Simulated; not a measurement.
# C4H4Cl2: results and run times by method

C4H4Cl2 (SMILES C=C1CC1(Cl)Cl) has 10 atoms, and is taken here as neutral and with spin multiplicity 1. A run at the r²SCAN-D4/def2-SVP level (112 basis functions) finished in 1.9 s, on 2 threads of an Intel Xeon at 2.7 GHz. Every run below took under ten seconds.

Neighbour distances: C–Cl 1.76 Å, C–C 1.31 to 1.51 Å, C–H 1.08 Å. Single points, run with an electronic-structure code. Each one ran with 2 threads of an Intel Xeon at 2.7 GHz.
- r²SCAN-D4 (def2-SVP, 112 functions; no search from other starts): 1.9 s; energy −1074.59923 hartree
- HF (STO-3G, 42 functions): 0.28 s; energy −1061.00295 hartree

No ratio is drawn from the two times, since the runs differ in settings.

The r²SCAN-D4/def2-SVP run was launched with `dft run input.yaml --threads 2 --pin off --max-ram 4350MiB --events-out events.jsonl --progress --plain --runs-dir runs`.

Times are wall-clock times, each measured once on a host shared with other jobs, which makes it rough. The program was a development build of December 2026, and later builds may differ in speed. Unless noted, its times include a search for a lower state from other starts. The results hold for the settings shown, and need not be converged.
